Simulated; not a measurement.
# Timings for C5H7NSi2: r²SCAN, CCSD(T) and more

C5H7NSi2 (SMILES N#CC1=C[SiH2]C([SiH3])=C1) has 15 atoms, and is taken here as neutral and with spin multiplicity 1. A run at the CCSD(T)/def2-SVP level (155 basis functions) needed 53 s, on 2 threads of an Intel Xeon at 2.7 GHz. Every run below took under a minute.

Neighbour distances include: Si–C 1.87 to 1.89 Å, C–N 1.16 Å, C–C 1.36 to 1.50 Å, Si–H 1.49 Å. Single points, run with an electronic-structure code. Each run used 2 threads of an Intel Xeon at 2.7 GHz.

| Method | Basis | Energy (hartree) | Correlation energy (hartree) | Wall time | Notes |
| --- | --- | --- | --- | --- | --- |
| MP2 | def2-TZVPP (368 functions) | −827.00030 | −1.19974 | 29 s | 16 frozen orbitals |
| CCSD(T) | def2-SVP (155 functions) | −826.41391 | −1.09493 | 53 s | 16 frozen orbitals |

No ratio is drawn from the two times, since the runs differ in settings.

Another geometry was used too. Neighbour distances include: Si–C 1.88 to 1.90 Å, C–N 1.15 Å, C–C 1.34 to 1.46 Å, Si–H 1.46 to 1.47 Å. Single point, run with an electronic-structure code. Settings: def2-SVP (155 functions); no search from other starts. r²SCAN-D4 took 2.6 s on 2 threads of an Intel Xeon at 2.7 GHz. Result: energy −827.85529 hartree, HOMO–LUMO gap 3.26 eV.

The CCSD(T)/def2-SVP run was launched with `dft run input.yaml --threads 2 --pin off --max-ram 5220MiB --events-out events.jsonl --progress --plain --runs-dir runs`.

Each time is the wall time of a single run on a host shared with other jobs, which makes it rough. The times of the program are those of a development build of December 2026. Unless noted, its times include a search for a lower state from other starts. The results hold for the settings shown, and need not be converged.
